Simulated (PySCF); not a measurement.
# Timings for CH4Cl3Si: PBE, CCSD(T) and more

CH4Cl3Si has 9 atoms, and is taken here as neutral and with spin multiplicity 2. A run at the CCSD(T)/def2-SVP level (106 basis functions) took 3.2 min in PySCF, on 2 threads of an Intel Xeon Platinum 8488C (Sapphire Rapids). Every run below took under ten minutes.

Neighbour distances: Si–Cl 2.04 Å, Si–H 1.57 Å, C–H 1.08 Å. No bond of normal length joins SiHCl3 and CH3, which come within 1.64 Å. The geometry comes from a search for a transition state. Single points, computed with PySCF 2.14.0. Settings: unrestricted; density fitting. Each run used 2 threads of an Intel Xeon Platinum 8488C (Sapphire Rapids).

| Method | Basis | Energy (hartree) | Correlation energy (hartree) | Dipole (D) | Wall time | Notes |
| --- | --- | --- | --- | --- | --- | --- |
| PBE-D4 | def2-TZVPP (255 functions) | −1709.98692 | – | 1.52 | 26 s |  |
| SVWN5 | def2-TZVPP (255 functions) | −1704.76106 | – | 1.47 | 18 s |  |
| r²SCAN-D4 | def2-TZVPP (255 functions) | −1710.61537 | – | 1.67 | 57 s |  |
| B3LYP-D4 | def2-TZVPP (255 functions) | −1710.83109 | – | 1.66 | 26 s |  |
| PBE0-D4 | def2-TZVPP (255 functions) | −1710.13164 | – | 1.70 | 5.4 min |  |
| ωB97M-V | def2-TZVPP (255 functions) | −1710.63021 | – | 1.68 | 1.8 min |  |
| B2PLYP | def2-TZVPP (255 functions) | −1710.19656 | – | – | 4.5 min | 21 frozen orbitals |
| MP2 | def2-TZVPP (255 functions) | −1708.63133 | −0.85395 | – | 1.8 min | 21 frozen orbitals |
| CCSD(T) | def2-SVP (106 functions) | −1707.85668 | −0.70825 | – | 3.2 min | 21 frozen orbitals |

On like hardware and at like settings, ωB97M-V/def2-TZVPP took about 4.1 times as long as PBE-D4/def2-TZVPP, B2PLYP/def2-TZVPP about 10 times and MP2/def2-TZVPP about 4.1 times. No ratio to PBE-D4/def2-TZVPP is drawn for CCSD(T)/def2-SVP, since the runs differ in settings.

The CCSD(T)/def2-SVP run was launched with `python input.py`.

Times are wall-clock times, each measured once on a host shared with other jobs, which makes it rough. The results hold for the settings shown, and need not be converged.
